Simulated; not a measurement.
# RhIn2 at 2 levels of theory: results, times and hardware

The system is a crystal of composition RhIn2. A run at the r²SCAN level (6 atoms, 8×8×8 k mesh) needed 40 s, on 1 thread of an Intel Xeon Platinum 8488C (Sapphire Rapids). Every run below took under five minutes.

Cell: 6 atoms, space group I4/mcm, edges of 5.443 Å, angles of 107°, 107° and 114.6°, 20.57 Å³ per atom. Single points with forces and stress, computed with an electronic-structure code. Settings: an 8×8×8 k mesh; no spin polarisation. Each one ran with 1 thread of an Intel Xeon Platinum 8488C (Sapphire Rapids).

| Method | Basis | Gap (eV) | Pressure (GPa) | Largest force (eV/Å) | Wall time | Notes |
| --- | --- | --- | --- | --- | --- | --- |
| PBE | PAW, 420 eV | none | 0.0 | 0.000 | 1.9 min | also bands on a path, DOS, Bader charges and populations |
| r²SCAN | PAW, 500 eV | none | −3.2 | 0.162 | 40 s |  |

No cost ratio is given, since the runs differ in settings.

The r²SCAN run was launched with `dft run input.yaml --threads 1 --pin off --max-ram 2560MiB --backend cpu --events-out ev --progress --plain --runs-dir out`.

Each time is the wall time of a single run on a host shared with other jobs, which makes it rough. The program was a development build of December 2026, and later builds may differ in speed. The results hold for the settings shown, and need not be converged.
